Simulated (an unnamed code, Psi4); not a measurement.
How long does CCSD(T) take for Na3H3?

Na3H3 has 6 atoms, and is taken here as neutral and with spin multiplicity 1. A run at the CCSD(T)/def2-TZVPD level (132 basis functions) needed 15 s in the unnamed code, on 4 threads of an Arm Neoverse V1, building on an earlier run.

Neighbour distances: Na–Na 3.42 Å, Na–H 2.06 Å. Single points, run with the unnamed code. Settings: no search from other starts. Each one ran with 4 threads of an Arm Neoverse V1.

Method     Basis                       Energy (hartree)  Correlation energy (hartree)  HOMO–LUMO gap (eV)  Wall time  Notes
PBE-D4     def2-TZVP (114 functions)   −488.30431        –                             3.81                0.90 s     started from an earlier run
revPBE-D4  def2-TZVP (114 functions)   −488.54891        –                             3.77                0.80 s     started from an earlier run
B97M-V     def2-TZVP (114 functions)   −488.56986        –                             4.30                4.1 s      started from an earlier run
r²SCAN-D4  def2-TZVP (114 functions)   −488.56647        –                             4.63                2.1 s      started from an earlier run; also forces
HF         6-31G (45 functions)        −487.24156        –                             9.20                0.15 s
B3LYP-D4   def2-TZVP (114 functions)   −488.72342        –                             5.01                1.1 s      started from an earlier run
HSE06-D4   def2-TZVP (114 functions)   −488.33462        –                             4.69                1.1 s      started from an earlier run
ωB97M-V    def2-TZVP (114 functions)   −488.60229        –                             8.12                3.6 s      started from an earlier run
MP2        def2-TZVP (114 functions)   −487.84289        −0.56098                      –                   0.50 s     3 frozen orbitals; started from an earlier run
RPA@PBE    def2-TZVP (114 functions)   −488.16398        −0.90134                      –                   1.7 s      3 frozen orbitals; started from an earlier run
CCSD(T)    def2-TZVPD (132 functions)  −487.89337        −0.61117                      –                   15 s       3 frozen orbitals; started from an earlier run

No ratio to PBE-D4/def2-TZVP is drawn for the higher levels, because of different settings or a start from an earlier run.

Another geometry was used too. Neighbour distances: Na–Na 3.04 Å, Na–H 1.72 Å. Single points, run with Psi4 1.11. Hardware for each run: 1 thread of an Intel Xeon 6975P-C (Granite Rapids).

Method   Basis                      Energy (hartree)  Correlation energy (hartree)  HOMO–LUMO gap (eV)  Dipole (D)  Notes
ωB97M-V  def2-TZVP (114 functions)  −488.54589        –                             8.05                0.03
B2PLYP   def2-TZVP (114 functions)  −488.38854        –                             –                   –           3 frozen orbitals; density fitting for correlation
CCSD(T)  6-31G (45 functions)       −487.22553        −0.05579                      –                   –           3 frozen orbitals

No ratio to ωB97M-V/def2-TZVP is drawn for B2PLYP/def2-TZVP or CCSD(T)/6-31G, since the runs differ in settings.

The CCSD(T)/def2-TZVPD run was launched with:
    dft run in.yaml --threads 4 --pin off --events-out ev --progress --plain --max-ram 3916MiB

Times are wall-clock times, each measured once on a host shared with other jobs, which makes it rough. The unnamed code was a development build of December 2026, and later builds may differ in speed. Results belong to these settings; their convergence is not shown here.
